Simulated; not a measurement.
# What PBEsol and HSE06 cost for AlSi127

The system is a supercell of composition AlSi127. A run at the HSE06 level (128 atoms, 1×1×1 shifted k mesh) took 2.1 min, on one NVIDIA GB200 GPU and 8 threads of an Arm Neoverse V2. Every run below took under five minutes.

Cell: 128 atoms, edges of 15.366 Å, angles of 60°, 20.04 Å³ per atom. Single point with forces, populations and analysis of states, run with an electronic-structure code. Settings: plane waves to 420 eV with PAW; a 1×1×1 shifted k mesh; spin-polarised; symmetry off. HSE06 took 2.1 min on one NVIDIA GB200 GPU and 8 threads of an Arm Neoverse V2. Result: largest force 0.233 eV/Å.

At one k point in this cell, the results of HSE06 may be off.

Starting cell: 128 atoms, edges of 15.366 Å, angles of 60°, 20.04 Å³ per atom. Its atoms' positions may differ from those above. Relaxation of the atoms, computed with an electronic-structure code. Further output: populations. Settings: plane waves to 420 eV with PAW; a 1×1×1 shifted k mesh; spin-polarised; symmetry off. PBEsol took 7.8 s on one NVIDIA GB200 GPU and 8 threads of an Arm Neoverse V2. Result: no gap.

The HSE06 run was launched with `dft run in.yaml --threads 8 --pin off --max-ram 118750MiB --runs-dir r --events-out ev --progress --plain --backend cuda --devices 0, --max-vram 170GiB`.

Each time is the wall time of a single run on a shared host, where other jobs can slow it. Other jobs may have used the GPU too. The times of the program are those of a development build of December 2026. With spin, its times can include a search for a lower state. The 1×1×1 mesh is coarse, and a denser one would cost more. Some runs may not have reached the lowest state. The results hold for the settings shown, and need not be converged.
